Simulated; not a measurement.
# Timings for Li6: PBE, CCSD(T) and more

Li6 has 6 atoms, and is taken here with a charge of +1 and with spin multiplicity 4, which need not be its ground state. A run at the CCSD(T)/def2-TZVPP level (114 basis functions) needed 12 s, on 4 threads of an Arm Neoverse V2, building on an earlier run. Every run below took under a minute.

Neighbour distances: Li–Li 3.05 to 3.07 Å. Single points, computed with an electronic-structure code. Settings: unrestricted; no search from other starts; started from an earlier run. Hardware for each run: 4 threads of an Arm Neoverse V2.

| Method | Basis | Energy (hartree) | Correlation energy (hartree) | Wall time | Notes |
| --- | --- | --- | --- | --- | --- |
| PBE | def2-TZVP (84 functions) | −44.77701 | – | 0.85 s |  |
| revPBE | def2-TZVP (84 functions) | −44.91646 | – | 0.85 s |  |
| r²SCAN | def2-TZVP (84 functions) | −44.88620 | – | 2.1 s |  |
| HF | def2-TZVP (84 functions) | −44.52019 | – | 0.40 s |  |
| B3LYP | def2-TZVP (84 functions) | −44.93960 | – | 1.1 s |  |
| r²SCANh | def2-TZVP (84 functions) | −44.88432 | – | 2.1 s |  |
| ωB97M-V | def2-TZVP (84 functions) | −44.82943 | – | 3.7 s |  |
| MP2 | def2-TZVP (84 functions) | −44.74532 | −0.22513 | 0.30 s | no frozen orbitals |
| RPA@PBE | def2-TZVP (84 functions) | −45.01149 | −0.50597 | 1.2 s | no frozen orbitals |
| CCSD(T) | def2-TZVPP (114 functions) | −44.81268 | −0.28771 | 12 s | no frozen orbitals |

No ratio to PBE/def2-TZVP is drawn for the higher levels, because of different settings or a start from an earlier run.

The CCSD(T)/def2-TZVPP run was launched with `dft run in.yaml --threads 4 --pin off --events-out ev --progress --plain --max-ram 3916MiB`.

Times are wall-clock times, each measured once on a host shared with other jobs, which makes it rough. The program was a development build of December 2026, and later builds may differ in speed. The results hold for the settings shown, and need not be converged.
